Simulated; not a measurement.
The cost of calculations on CH3BrGe

CH3BrGe (SMILES [CH3][Ge][Br]) has 6 atoms, and is taken here as neutral and with spin multiplicity 1. A run at the CCSD(T)/def2-QZVPP level (325 basis functions) took 19 s, on one NVIDIA H100 GPU and 2 threads of an AMD EPYC 7R13 (Zen 3). Every run below took under a minute.

Neighbour distances: Ge–Br 2.36 Å, Ge–C 1.98 Å, C–H 1.09 Å. Single points, computed with an electronic-structure code.

Method      Basis                       Energy (hartree)  Correlation energy (hartree)  HOMO–LUMO gap (eV)  Dipole (D)  Wall time  Hardware                                            Notes
LDA         def2-TZVPP (169 functions)  −4684.01665       –                             2.17                –           1.3 s      2 threads, AMD EPYC 7R13 (Zen 3)
revPBE-D4   def2-TZVPP (169 functions)  −4690.73988       –                             2.29                –           1.7 s      2 threads, AMD EPYC 7R13 (Zen 3)
B97M-V      def2-TZVPP (169 functions)  −4690.26373       –                             2.64                –           7.0 s      2 threads, AMD EPYC 7R13 (Zen 3)
r²SCAN-D4   def2-TZVPP (169 functions)  −4691.06667       –                             2.56                2.21        3.8 s      2 threads, AMD EPYC 7R13 (Zen 3)                    also forces
HSE06-D4    def2-TZVPP (169 functions)  −4690.51380       –                             3.32                –           3.3 s      2 threads, AMD EPYC 7R13 (Zen 3)
PBE0-D4     def2-TZVPP (169 functions)  −4690.51137       –                             4.08                –           2.5 s      2 threads, AMD EPYC 7R13 (Zen 3)
r²SCANh-D4  def2-TZVPP (169 functions)  −4691.05645       –                             3.25                –           4.5 s      2 threads, AMD EPYC 7R13 (Zen 3)
B2PLYP      def2-TZVPP (169 functions)  −4690.32740       –                             –                   –           5.5 s      2 threads, AMD EPYC 7R13 (Zen 3)                    19 frozen orbitals
RPA@PBE     def2-TZVPP (169 functions)  −4688.46128       −1.06506                      –                   –           4.2 s      2 threads, AMD EPYC 7R13 (Zen 3)                    19 frozen orbitals
CCSD(T)     def2-TZVPP (169 functions)  −4688.17568       −0.72842                      –                   –           6.5 s      1 × NVIDIA H100 + 2 threads, AMD EPYC 7R13 (Zen 3)  19 frozen orbitals
CCSD(T)     def2-QZVPP (325 functions)  −4688.82541       −1.28509                      –                   –           19 s       1 × NVIDIA H100 + 2 threads, AMD EPYC 7R13 (Zen 3)  19 frozen orbitals

With matching settings and hardware, B97M-V/def2-TZVPP took about 4.2 times as long as revPBE-D4/def2-TZVPP, and PBE0-D4/def2-TZVPP about 1.5 times. No ratio to revPBE-D4/def2-TZVPP is drawn for some of the others, because of different hardware or settings or possibly different loads on the hosts.

The CCSD(T)/def2-QZVPP run was launched with:
    dft run in.yaml --threads 2 --pin off --events-out ev --progress --plain --max-ram 20480MiB --backend cuda --devices 0, --max-vram 18GiB

Times are wall-clock times, each measured once on a shared host, where other jobs can slow it. Other jobs may have used the GPU too. The times of the program are those of a development build of December 2026. Unless noted, its times include a search for a lower state from other starts. The results hold for the settings shown, and need not be converged.
